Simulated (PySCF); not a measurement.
# C3H8SSi: results and run times by method

C3H8SSi (SMILES [SiH3]SC1CC1) has 13 atoms, and is taken here as neutral and with spin multiplicity 1. An NMR calculation at the B3LYP/pcSseg-1 level (139 basis functions) took 20 s in PySCF, on 1 thread of an Arm Neoverse N1. Every run below took under a minute.

Neighbour distances include: Si–S 2.14 Å, C–S 1.80 Å, C–C 1.50 Å, Si–H 1.49 Å. NMR calculations, run with PySCF 2.14.0 (with in-house routines). Settings: pcSseg-1 (139 functions); density fitting.
- OPBE: 26 s on 1 thread of an Arm Neoverse N1; mean C shielding 171.6 ppm, mean H shielding 28.94 ppm, HOMO–LUMO gap 5.38 eV
- PBE: 27 s on 1 thread of an Arm Neoverse N1; mean C shielding 166.2 ppm, mean H shielding 28.90 ppm, HOMO–LUMO gap 5.23 eV
- B3LYP: 20 s on 1 thread of an Arm Neoverse N1; mean C shielding 166.7 ppm, mean H shielding 29.19 ppm, HOMO–LUMO gap 6.90 eV
- PBE0: 9.4 s on 1 thread of an Arm Neoverse V1; mean C shielding 172.2 ppm, mean H shielding 29.03 ppm, HOMO–LUMO gap 7.32 eV

With matching settings and hardware, B3LYP took about 0.71 times as long as PBE. A ratio under one can come from fewer iterations or a quieter host. No ratio to PBE is drawn for PBE0, since the runs differ in hardware.

Each time is the wall time of a single run on a host shared with other jobs, which makes it rough. The results hold for the settings shown, and need not be converged.
